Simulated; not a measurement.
# What PBEsol and HSE06 cost for AlSi47C48H

The system is a supercell of composition AlSi47C48H with a charge of −1 per cell. A run at the HSE06 level (97 atoms, 1×1×1 shifted k mesh) finished in 29 s, on one NVIDIA GB200 GPU and 8 threads of an Arm Neoverse V2. Every run below took under a minute.

Cell: 97 atoms, edges of 9.234, 10.663 and 10.076 Å, angles of 90°, 10.23 Å³ per atom. Single point with forces, populations and analysis of states, computed with an electronic-structure code. Settings: plane waves to 420 eV with PAW; a 1×1×1 shifted k mesh; spin-polarised; symmetry off. HSE06 took 29 s on one NVIDIA GB200 GPU and 8 threads of an Arm Neoverse V2. Result: largest force 0.501 eV/Å.

At one k point in this cell, the results of HSE06 may be off. The forces show that the atoms are well away from equilibrium.

Starting cell: 97 atoms, edges of 9.234, 10.663 and 10.076 Å, angles of 90°, 10.23 Å³ per atom. Its atoms' positions may differ from those above. Relaxation of the atoms, run with an electronic-structure code. Further output: populations. Settings: plane waves to 420 eV with PAW; a 1×1×1 shifted k mesh; spin-polarised; symmetry off. PBEsol took 16 s on one NVIDIA GB200 GPU and 8 threads of an Arm Neoverse V2. Result: gap 0.07 eV, net moment 0.95 μB.

The HSE06 run was launched with `dft run in.yaml --threads 8 --pin off --max-ram 118750MiB --runs-dir r --events-out ev --progress --plain --backend cuda --devices 0, --max-vram 170GiB`.

Each time is the wall time of a single run on a shared host, where other jobs can slow it. Other jobs may have used the GPU too. The times of the program are those of a development build of December 2026. With spin, its times can include a search for a lower state. Gaps lie between the cell's highest filled and lowest empty level on the k mesh. Some runs may not have reached the lowest state. Results belong to these settings; their convergence is not shown here.
